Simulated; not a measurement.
# AlNH4OF2: results and run times by method

AlNH4OF2 has 9 atoms, and is taken here as neutral and with spin multiplicity 1. A geometry optimisation at the B3LYP-D4/def2-SVP level (94 basis functions) finished in 36 s, on 2 threads of an Arm Neoverse V1. Every run below took under a minute.

Neighbour distances at the start: Al–F 1.65 to 1.66 Å, Al–O 1.75 Å, O–H 0.96 Å, N–H 1.02 to 1.04 Å. No bond of normal length joins AlHOF2 and NH3, which come within 2.22 Å. Geometry optimisation, computed with an electronic-structure code. Settings: def2-SVP (94 functions). B3LYP-D4 took 36 s on 2 threads of an Arm Neoverse V1. Result: energy −574.44958 hartree, dipole 4.94 D.

Neighbour distances at the start: Al–F 1.65 to 1.66 Å, Al–O 1.75 Å, O–H 0.96 Å, N–H 1.02 to 1.04 Å. No bond of normal length joins AlHOF2 and NH3, which come within 2.22 Å. Geometry optimisation, run with an electronic-structure code. Settings: def2-SVP (94 functions). r²SCAN-D4 took 17 s on 4 threads of an Arm Neoverse V2. Result: energy −574.24601 hartree, dipole 4.96 D.

The B3LYP-D4 run was launched with `dft run input.yaml --threads 2 --pin off --max-ram 3072MiB --backend cpu --events-out ev --progress --plain --runs-dir out`.

Times are wall-clock times, each measured once on a host shared with other jobs, which makes it rough. The times of the program are those of a development build of December 2026. Unless noted, its times include a search for a lower state from other starts. Results belong to these settings; their convergence is not shown here.
